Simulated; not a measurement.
# Timings for CH5AlSe: HF and r²SCAN

CH5AlSe has 8 atoms, and is taken here with a charge of +1 and with spin multiplicity 2. A run at the r²SCAN-D4/def2-SVP level (89 basis functions) took 2.9 s, on 2 threads of an Arm Neoverse V1. Every run below took under ten seconds.

Neighbour distances include: C–Se 1.91 Å, Al–C 2.10 Å, Se–H 1.46 Å, Al–H 1.53 Å. Single points, run with an electronic-structure code. Settings: unrestricted. Each one ran with 2 threads of an Arm Neoverse V1.
- r²SCAN-D4 (def2-SVP, 89 functions; no search from other starts): 2.9 s; energy −2684.30611 hartree
- HF (STO-3G, 37 functions): 0.22 s; energy −2652.66557 hartree

No cost ratio is given, since the runs differ in settings.

The r²SCAN-D4/def2-SVP run was launched with `dft run input.yaml --threads 2 --pin off --max-ram 4350MiB --events-out events.jsonl --progress --plain --runs-dir runs`.

Each time is the wall time of a single run on a shared host, where other jobs can slow it. The times of the program are those of a development build of December 2026. Unless noted, its times include a search for a lower state from other starts. The results hold for the settings shown, and need not be converged.
